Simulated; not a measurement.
# GaNH3Cl: results and run times by method

GaNH3Cl has 6 atoms, and is taken here as neutral and with spin multiplicity 1. A geometry optimisation at the PBE0-D4/def2-SVP level (79 basis functions) needed 23 s, on 1 thread of an AMD EPYC 9R45 (Zen 5). Every run below took under a minute.

Neighbour distances at the start: Ga–Cl 2.23 Å, N–H 1.02 to 1.03 Å. No bond of normal length joins GaCl and NH3, which come within 2.77 Å. Geometry optimisation, computed with an electronic-structure code. Settings: def2-SVP (79 functions). PBE0-D4 took 23 s on 1 thread of an AMD EPYC 9R45 (Zen 5). Result: energy −2440.77446 hartree, dipole 2.46 D.

Neighbour distances at the start: Ga–Cl 2.25 Å, N–H 1.03 to 1.04 Å. No bond of normal length joins GaCl and NH3, which come within 2.78 Å. Geometry optimisation, run with an electronic-structure code. Settings: def2-SVP (79 functions). PBE took 27 s on 1 thread of an Arm Neoverse V1. Result: energy −2440.70652 hartree, dipole 4.67 D.

The PBE0-D4 run was launched with `dft run input.yaml --threads 1 --pin off --max-ram 2048MiB --backend cpu --events-out ev --progress --plain --runs-dir out`.

Times are wall-clock times, each measured once on a host shared with other jobs, which makes it rough. The program was a development build of December 2026, and later builds may differ in speed. Unless noted, its times include a search for a lower state from other starts. Results belong to these settings; their convergence is not shown here.
